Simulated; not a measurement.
# What PBE and PBE0 cost for C9H21ClGeO3

C9H21ClGeO3 has 35 atoms, and is taken here as neutral and with spin multiplicity 3, which need not be its ground state. A run at the PBE0-D4/def2-TZVP level (583 basis functions) finished in 9.0 s, on one NVIDIA H100 GPU and 2 threads of an AMD EPYC 7R13 (Zen 3). Every run below took under a minute.

Neighbour distances include: Ge–Cl 2.15 Å, Ge–O 1.75 to 1.76 Å, C–O 1.44 to 1.45 Å, C–C 1.52 Å. Single points, computed with an electronic-structure code. Settings: def2-TZVP (583 functions); unrestricted; no search from other starts; density fitting. Each run used one NVIDIA H100 GPU and 2 threads of an AMD EPYC 7R13 (Zen 3).

| Method | Energy (hartree) | Wall time | Notes |
| --- | --- | --- | --- |
| PBE-D4 | −3117.43870 | 6.0 s | started from an earlier run |
| r²SCAN-D4 | −3118.28061 | 12 s | started from an earlier run |
| PBE0-D4 | −3117.55602 | 9.0 s |  |

No ratio to PBE-D4 is drawn for r²SCAN-D4 or PBE0-D4, because of different settings or a start from an earlier run.

The PBE0-D4 run was launched with `dft run in.yaml --threads 2 --pin off --events-out ev --progress --plain --max-ram 32768MiB --backend cuda --devices 0, --max-vram 18GiB`.

Times are wall-clock times, each measured once on a shared host, where other jobs can slow it. Other jobs may have used the GPU too. The times of the program are those of a development build of December 2026. Results belong to these settings; their convergence is not shown here.
